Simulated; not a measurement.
# Timings for PHO: PBE, CCSD(T) and more

PHO has 3 atoms, and is taken here with a charge of +1 and with spin multiplicity 4, which need not be its ground state. A run at the CCSD(T)/def2-QZVPP level (157 basis functions) needed 60 s, on 4 threads of an Arm Neoverse V1. Every run below took under five minutes.

Neighbour distances: P–O 1.63 Å, O–H 0.96 Å. Single points, run with an electronic-structure code. Settings: unrestricted.

| Method | Basis | Energy (hartree) | Correlation energy (hartree) | Wall time | Hardware | Notes |
| --- | --- | --- | --- | --- | --- | --- |
| PBE | cc-pVDZ (37 functions) | −416.42878 | – | 0.96 s | 1 thread, AMD EPYC 7R13 (Zen 3) |  |
| r²SCAN | cc-pVDZ (37 functions) | −416.60521 | – | 2.4 s | 1 thread, AMD EPYC 7R13 (Zen 3) |  |
| HF | cc-pVDZ (37 functions) | −415.74735 | – | 0.51 s | 1 thread, AMD EPYC 7R13 (Zen 3) |  |
| B3LYP | cc-pVDZ (37 functions) | −416.67652 | – | 0.99 s | 1 thread, AMD EPYC 7R13 (Zen 3) |  |
| PBE0 | cc-pVDZ (37 functions) | −416.45491 | – | 0.87 s | 1 thread, AMD EPYC 7R13 (Zen 3) |  |
| ωB97M-V | cc-pVDZ (37 functions) | −416.61299 | – | 3.6 s | 1 thread, AMD EPYC 7R13 (Zen 3) |  |
| B2PLYP | cc-pVDZ (37 functions) | −416.47126 | – | 3.0 s | 1 thread, AMD EPYC 7R13 (Zen 3) | 6 frozen orbitals |
| RPA@PBE | cc-pVDZ (37 functions) | −416.12548 | −0.40692 | 1.7 s | 1 thread, AMD EPYC 7R13 (Zen 3) | 6 frozen orbitals |
| CCSD(T) | cc-pVDZ (37 functions) | −416.00788 | −0.26476 | 2.1 s | 1 thread, AMD EPYC 7R13 (Zen 3) | 6 frozen orbitals |
| CCSD(T) | def2-QZVPP (157 functions) | −416.15941 | −0.35608 | 60 s | 4 threads, Arm Neoverse V1 | 6 frozen orbitals |
| CCSDT(Q) | cc-pVDZ (37 functions) | −416.00960 | −0.26648 | 13 s | 1 thread, AMD EPYC 7R13 (Zen 3) | 6 frozen orbitals |
| CCSDTQ | cc-pVDZ (37 functions) | −416.00947 | −0.26635 | 49 s | 1 × NVIDIA H100 + 2 threads, AMD EPYC 7R13 (Zen 3) | 6 frozen orbitals |

No ratio to PBE/cc-pVDZ is drawn for the higher levels, because of different hardware or settings or searches for a lower state. Some correlated runs don't start from the lowest Hartree–Fock determinant. CCSDTQ/cc-pVDZ lies 1.59 millihartree below CCSD(T)/cc-pVDZ.

The CCSD(T)/def2-QZVPP run was launched with `dft run in.yaml --threads 4 --pin off --events-out ev --progress --plain --max-ram 9574MiB`.

Each time is the wall time of a single run on a shared host, where other jobs can slow it. Other jobs may have used the GPU too. The times of the program are those of a development build of December 2026. Unless noted, its times include a search for a lower state from other starts. Results belong to these settings; their convergence is not shown here.
